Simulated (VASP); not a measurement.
# Timings for NaLa8Al8O24: PBEsol and HSE06

The system is a supercell of composition NaLa8Al8O24. A run at the HSE06 level (41 atoms, 1×1×1 shifted k mesh) finished in 7.4 min in VASP, on one NVIDIA H100 GPU and 1 MPI rank on an AMD EPYC 7R13 (Zen 3).

Cell: 41 atoms, edges of 7.544 Å, angles of 90°, 10.47 Å³ per atom. Single points with forces, stress and populations, run with VASP 6.6.1. Settings: plane waves to 520 eV with PAW (Al, La, Na_pv, O); a 1×1×1 shifted k mesh; spin-polarised; symmetry off. Hardware for each run: one NVIDIA H100 GPU and 1 MPI rank on an AMD EPYC 7R13 (Zen 3).

| Method | Gap (eV) | Pressure (GPa) | Largest force (eV/Å) | Net moment (μB) | Wall time | Notes |
| --- | --- | --- | --- | --- | --- | --- |
| PBEsol | 0.70 | 14.7 | 0.080 | 1.00 | 2.0 min |  |
| HSE06 | 1.90 | 15.4 | 0.333 | 1.00 | 7.4 min | PRECFOCK = Fast |

No ratio is drawn from the two times, because of a GPU on a shared host. The gap is 1.20 eV wider with HSE06 than with PBEsol. The time of HSE06 includes a first step with PBE, which took 87 s. A busy host probably lengthened the runs of PBEsol and HSE06.

Each step of the HSE06 run was launched with `mpirun -np 1 vasp_std > vasp.out`.

Times are wall-clock times, each measured once on a host shared with other jobs, which makes it rough. Other jobs may have used the GPU too. Gaps lie between the cell's highest filled and lowest empty level on the k mesh. The 1×1×1 mesh is coarse, and a denser one would cost more. Results belong to these settings; their convergence is not shown here.
